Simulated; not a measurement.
# How long does CCSD(T) take for C2H9NSSi?

C2H9NSSi (SMILES CCS[SiH2]N) has 14 atoms, and is taken here as neutral and with spin multiplicity 1. A run at the CCSD(T)/def2-TZVPP level (303 basis functions) needed 17 min, on 4 threads of an Arm Neoverse V2.

Neighbour distances include: Si–S 2.12 Å, C–S 1.83 Å, Si–N 1.71 Å, C–C 1.51 Å. Single points, run with an electronic-structure code. Each run used 4 threads of an Arm Neoverse V2.

| Method | Basis | Energy (hartree) | Correlation energy (hartree) | HOMO–LUMO gap (eV) | Dipole (D) | Wall time | Notes |
| --- | --- | --- | --- | --- | --- | --- | --- |
| LDA | def2-TZVPP (303 functions) | −820.43601 | – | 5.15 | – | 1.9 s |  |
| BLYP-D4 | def2-TZVPP (303 functions) | −824.14284 | – | 5.14 | – | 3.1 s |  |
| B97M-V | def2-TZVPP (303 functions) | −824.01911 | – | 5.81 | – | 14 s |  |
| r²SCAN-D4 | def2-TZVPP (303 functions) | −824.06777 | – | 5.90 | 2.36 | 7.5 s | also forces |
| HF | def2-SVPD (183 functions) | −823.20665 | – | – | 2.41 | 2.5 s | no search from other starts; scalar-relativistic; also forces |
| CAM-B3LYP-D4 | def2-TZVPP (303 functions) | −824.15396 | – | 9.46 | – | 6.0 s |  |
| HSE06-D4 | def2-TZVPP (303 functions) | −823.76216 | – | 6.51 | – | 5.5 s |  |
| PBE0-D4 | def2-TZVPP (303 functions) | −823.78506 | – | 7.28 | – | 5.5 s |  |
| PBE-QIDH | def2-TZVPP (303 functions) | −823.59019 | – | – | – | 9.5 s | 13 frozen orbitals |
| MP2 | def2-QZVPP (581 functions) | −822.98971 | −0.93532 | – | – | 42 s | 13 frozen orbitals |
| RPA@PBE | def2-TZVPP (303 functions) | −823.45246 | −1.48475 | – | – | 9.0 s | 13 frozen orbitals |
| CCSD(T) | def2-TZVPP (303 functions) | −822.99744 | −0.97025 | – | – | 17 min | 13 frozen orbitals |

On like hardware and at like settings, PBE-QIDH/def2-TZVPP took about 5.0 times as long as LDA/def2-TZVPP, RPA@PBE/def2-TZVPP about 4.7 times and CCSD(T)/def2-TZVPP about 540 times. No ratio to LDA/def2-TZVPP is drawn for r²SCAN-D4/def2-TZVPP or MP2/def2-QZVPP, since the runs differ in settings.

The CCSD(T)/def2-TZVPP run was launched with `dft run in.yaml --threads 4 --pin off --events-out ev --progress --plain --max-ram 10444MiB`.

Each time is the wall time of a single run on a host shared with other jobs, which makes it rough. The times of the program are those of a development build of December 2026. Unless noted, its times include a search for a lower state from other starts. Results belong to these settings; their convergence is not shown here.
